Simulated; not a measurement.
C12H8I: results and run times by method

C12H8I has 21 atoms, and is taken here with a charge of +2 and with spin multiplicity 2. A run at the MP2/def2-SVP level (234 basis functions) finished in 33 s, on 4 threads of an Arm Neoverse V1. Every run below took under five minutes.

Neighbour distances: C–I 2.14 Å, C–C 1.39 to 1.46 Å, C–H 1.10 Å. Single points, run with an electronic-structure code. Settings: def2-SVP (234 functions); unrestricted; core potential. Each run used 4 threads of an Arm Neoverse V1.

Method  Energy (hartree)  Correlation energy (hartree)  Wall time  Notes
ωB97    −758.65039        –                             2.0 min
MP2     −756.21022        −1.54775                      33 s       16 frozen orbitals; no search from other starts

No ratio is drawn from the two times, since the runs differ in settings. ⟨S²⟩ of the unrestricted determinant reaches 1.73, against 0.75 for a pure spin state.

The MP2 run was launched with:
    dft run in.yaml --threads 4 --pin off --events-out ev --progress --plain --max-ram 6963MiB

Times are wall-clock times, each measured once on a shared host, where other jobs can slow it. The program was a development build of December 2026, and later builds may differ in speed. Unless noted, its times include a search for a lower state from other starts. Results belong to these settings; their convergence is not shown here.
